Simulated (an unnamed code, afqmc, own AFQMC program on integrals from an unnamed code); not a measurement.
# What PBE and CCSD(T) cost for C2N

C2N has 3 atoms, and is taken here as neutral and with spin multiplicity 2. A run at the CCSD(T)/def2-QZVPP level (171 basis functions) finished in 72 s in the unnamed code, on 4 threads of an Arm Neoverse V1.

Neighbour distances: C–N 1.19 Å, C–C 1.31 Å. Single points, computed with the unnamed code. Settings: unrestricted.

| Method | Basis | Energy (hartree) | Correlation energy (hartree) | Wall time | Hardware | Notes |
| --- | --- | --- | --- | --- | --- | --- |
| PBE | cc-pVDZ (42 functions) | −130.59814 | – | 5.5 s | 1 thread, Arm Neoverse V1 |  |
| r²SCAN | cc-pVDZ (42 functions) | −130.68136 | – | 6.5 s | 1 thread, Arm Neoverse V1 |  |
| HF | cc-pVDZ (42 functions) | −130.02695 | – | 0.81 s | 1 thread, Arm Neoverse V1 |  |
| B3LYP | cc-pVDZ (42 functions) | −130.75827 | – | 1.5 s | 1 thread, Arm Neoverse V1 |  |
| HSE06 | cc-pVDZ (42 functions) | −130.58960 | – | 4.4 s | 1 thread, Arm Neoverse V1 |  |
| PBE0 | cc-pVDZ (42 functions) | −130.59600 | – | 3.4 s | 1 thread, Arm Neoverse V1 |  |
| B2PLYP | cc-pVDZ (42 functions) | −130.63196 | – | 4.4 s | 1 thread, Arm Neoverse V1 | 3 frozen orbitals |
| MP2 | def2-QZVPP (171 functions) | −130.47799 | −0.41092 | 57 s | 1 thread, Arm Neoverse V1 | 3 frozen orbitals |
| RPA@PBE | cc-pVDZ (42 functions) | −130.56368 | −0.57768 | 7.5 s | 1 thread, Arm Neoverse V1 | 3 frozen orbitals |
| CCSD(T) | cc-pVDZ (42 functions) | −130.40863 | −0.38168 | 7.5 s | 1 thread, Arm Neoverse V1 | 3 frozen orbitals |
| CCSD(T) | def2-TZVPP (93 functions) | −130.52240 | −0.46018 | 11 s | 1 × NVIDIA H100 + 2 threads, AMD EPYC 7R13 (Zen 3) | 3 frozen orbitals |
| CCSD(T) | def2-QZVPP (171 functions) | −130.55308 | −0.48601 | 72 s | 4 threads, Arm Neoverse V1 | 3 frozen orbitals |
| CCSDT(Q) | cc-pVDZ (42 functions) | −130.41342 | −0.38647 | 57 s | 1 thread, Arm Neoverse V1 | 3 frozen orbitals |

No ratio to PBE/cc-pVDZ is drawn for the higher levels, because of different hardware or settings or searches for a lower state. ⟨S²⟩ of the unrestricted determinant reaches 1.37, against 0.75 for a pure spin state. CCSDT(Q)/cc-pVDZ lies 4.79 millihartree below CCSD(T)/cc-pVDZ. The T1 diagnostic reaches 0.092, so coupled cluster is less dependable here than usual.

The geometry is the same as above. Single point, computed with afqmc (an in-house AFQMC program). Settings: cc-pVDZ (42 functions); restricted open-shell; 13 correlated electrons; integrals made beforehand. AFQMC/CISD (phaseless, with the CISD trial state; statistical error 1.14 millihartree) result: energy −130.41069 hartree.

The CCSD(T)/def2-QZVPP run was launched with `dft run in.yaml --threads 4 --pin off --events-out ev --progress --plain --max-ram 9574MiB`.

Each time is the wall time of a single run on a shared host, where other jobs can slow it. Other jobs may have used the GPU too. The times of the unnamed code are those of a development build of December 2026. Unless noted, its times include a search for a lower state from other starts. The results hold for the settings shown, and need not be converged.
